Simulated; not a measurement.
# The cost of calculations on C2OSn

C2OSn has 4 atoms, and is taken here as neutral and with spin multiplicity 1. A run at the r²SCAN-D4/def2-SVP level (68 basis functions) finished in 1.6 s, on 1 thread of an Arm Neoverse V1.

Neighbour distances: Sn–C 1.96 Å, C–O 1.16 to 1.25 Å. Single points, computed with an electronic-structure code. Hardware for each run: 1 thread of an Arm Neoverse V1.
- r²SCAN-D4 (def2-SVP, 68 functions; no search from other starts; core potential): 1.6 s; energy −365.39349 hartree
- HF (STO-3G, 42 functions): 0.72 s; energy −6111.61958 hartree

No cost ratio is given, since the runs differ in settings.

The r²SCAN-D4/def2-SVP run was launched with `dft run input.yaml --threads 1 --pin off --max-ram 2610MiB --events-out events.jsonl --progress --plain --runs-dir runs`.

Times are wall-clock times, each measured once on a shared host, where other jobs can slow it. The program was a development build of December 2026, and later builds may differ in speed. Unless noted, its times include a search for a lower state from other starts. The results hold for the settings shown, and need not be converged.
